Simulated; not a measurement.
# What PBE and HSE06 cost for LiZn16Te16

The system is a supercell of composition LiZn16Te16 with a charge of +1 per cell. A run at the HSE06 level (33 atoms, 1×1×1 shifted k mesh) needed 3.5 min, on 8 threads of an Arm Neoverse V1. Every run below took under five minutes.

Cell: 33 atoms, edges of 10.593 Å, angles of 109.5°, 27.73 Å³ per atom. Single points with forces, run with an electronic-structure code. Settings: no spin polarisation. Each run used 8 threads of an Arm Neoverse V1.
- LDA (plane waves to 420 eV with PAW (an earlier set); 1×1×1 shifted mesh): 11 s; gap 2.37 eV, largest force 0.045 eV/Å
- PBE (plane waves to 420 eV with PAW (an earlier set); 2×2×2 shifted mesh): 38 s; gap 2.53 eV, largest force 0.055 eV/Å
- r²SCAN (plane waves to 500 eV with PAW (an earlier set); 1×1×1 shifted mesh): 20 s; gap 2.98 eV, largest force 0.036 eV/Å
- HSE06 (plane waves to 420 eV with PAW (an earlier set); 1×1×1 shifted mesh): 3.5 min; largest force 0.071 eV/Å

With matching settings and hardware, HSE06 took about 20 times as long as LDA. No ratio to LDA is drawn for r²SCAN, since the runs differ in settings. At one k point in this cell, the results of HSE06 may be off.

The HSE06 run was launched with `dft run input.yaml --threads 8 --pin off --max-ram 18841MiB --backend cpu --events-out ev --progress --plain --runs-dir out`.

Each time is the wall time of a single run on a host shared with other jobs, which makes it rough. The program was a development build of December 2026, and later builds may differ in speed. Gaps lie between the cell's highest filled and lowest empty level on the k mesh. The 1×1×1 mesh is coarse, and a denser one would cost more. The results hold for the settings shown, and need not be converged.
